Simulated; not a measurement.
# The cost of calculations on HfH4O2Cl4

HfH4O2Cl4 has 11 atoms, and is taken here as neutral and with spin multiplicity 1. A run at the CCSD(T)/def2-SVP level (152 basis functions) needed 45 s, on 4 threads of an Arm Neoverse V2, building on an earlier run. Every run below took under a minute.

Neighbour distances: Hf–Cl 2.36 to 2.42 Å, Hf–O 2.32 Å, O–H 0.97 Å. Single points, run with an electronic-structure code. Settings: no search from other starts; core potential; started from an earlier run. Hardware for each run: 4 threads of an Arm Neoverse V2.

| Method | Basis | Energy (hartree) | Correlation energy (hartree) | HOMO–LUMO gap (eV) | Dipole (D) | Wall time | Notes |
| --- | --- | --- | --- | --- | --- | --- | --- |
| LDA | def2-TZVP (274 functions) | −2035.03054 | – | 4.86 | – | 2.7 s |  |
| PBE-D4 | def2-TZVP (274 functions) | −2041.29361 | – | 4.95 | 5.86 | 4.8 s | also forces |
| r²SCAN-D4 | def2-TZVP (274 functions) | −2042.02256 | – | 5.46 | – | 9.5 s |  |
| BHLYP-D4 | def2-TZVP (274 functions) | −2042.02170 | – | 9.34 | – | 8.0 s |  |
| CAM-B3LYP-D4 | def2-TZVP (274 functions) | −2042.15954 | – | 9.55 | – | 8.5 s |  |
| PBE0-D4 | def2-TZVP (274 functions) | −2041.41199 | – | 7.12 | – | 8.0 s |  |
| MP2 | def2-TZVP (274 functions) | −2039.58828 | −1.54125 | – | – | 7.0 s | 22 frozen orbitals |
| CCSD(T) | def2-SVP (152 functions) | −2038.46770 | −1.23854 | – | – | 45 s | 22 frozen orbitals |

No ratio to PBE-D4/def2-TZVP is drawn for the higher levels, since the runs differ in settings.

The CCSD(T)/def2-SVP run was launched with `dft run in.yaml --threads 4 --pin off --events-out ev --progress --plain --max-ram 4787MiB`.

Each time is the wall time of a single run on a host shared with other jobs, which makes it rough. The times of the program are those of a development build of December 2026. Results belong to these settings; their convergence is not shown here.
